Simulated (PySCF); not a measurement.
# Timings for C5H9BO2S: ωB97X-D and PBE0

C5H9BO2S (SMILES CC(=S)C1COBOC1) has 18 atoms, and is taken here as neutral and with spin multiplicity 1. An NMR calculation at the PBE0/pcSseg-1 level (205 basis functions) needed 91 s in PySCF, on 1 thread of an Intel Xeon at 2.7 GHz. Every run below took under five minutes.

Neighbour distances include: C–S 1.63 Å, C–O 1.41 Å, B–O 1.36 Å, C–C 1.49 to 1.53 Å. NMR calculations, run with PySCF 2.14.0 (with in-house routines). Settings: pcSseg-1 (205 functions); density fitting. Hardware for each run: 1 thread of an Intel Xeon at 2.7 GHz.
- PBE0 (also field gradients, a triplet excitation and fields on a grid): 91 s; mean C shielding 79.4 ppm, mean H shielding 27.64 ppm, HOMO–LUMO gap 4.35 eV
- ωB97X-D: 1.7 min; mean C shielding 78.9 ppm, mean H shielding 27.81 ppm, HOMO–LUMO gap 7.98 eV

No cost ratio is given, since the runs differ in settings.

Times are wall-clock times, each measured once on a host shared with other jobs, which makes it rough. Results belong to these settings; their convergence is not shown here.
